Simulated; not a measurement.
# What HF and r²SCAN cost for C2BFZn

C2BFZn (SMILES Fc1[b+][c]1[Zn]) has 5 atoms, and is taken here with a charge of +1 and with spin multiplicity 2. A run at the r²SCAN-D4/def2-SVP level (87 basis functions) took 4.2 s, on 2 threads of an Arm Neoverse V1.

Neighbour distances: Zn–C 2.04 Å, C–F 1.26 Å, C–C 1.32 Å, B–C 1.48 to 1.55 Å. Single points, computed with an electronic-structure code. Settings: unrestricted. Each one ran with 2 threads of an Arm Neoverse V1.
- r²SCAN-D4 (def2-SVP, 87 functions; no search from other starts): 4.2 s; energy −1979.31517 hartree
- HF (STO-3G, 38 functions): 6.3 s; energy −1954.34944 hartree

No cost ratio is given, since the runs differ in settings. ⟨S²⟩ of the unrestricted determinant reaches 1.82, against 0.75 for a pure spin state.

The r²SCAN-D4/def2-SVP run was launched with `dft run input.yaml --threads 2 --pin off --max-ram 4350MiB --events-out events.jsonl --progress --plain --runs-dir runs`.

Times are wall-clock times, each measured once on a shared host, where other jobs can slow it. The times of the program are those of a development build of December 2026. Unless noted, its times include a search for a lower state from other starts. Results belong to these settings; their convergence is not shown here.
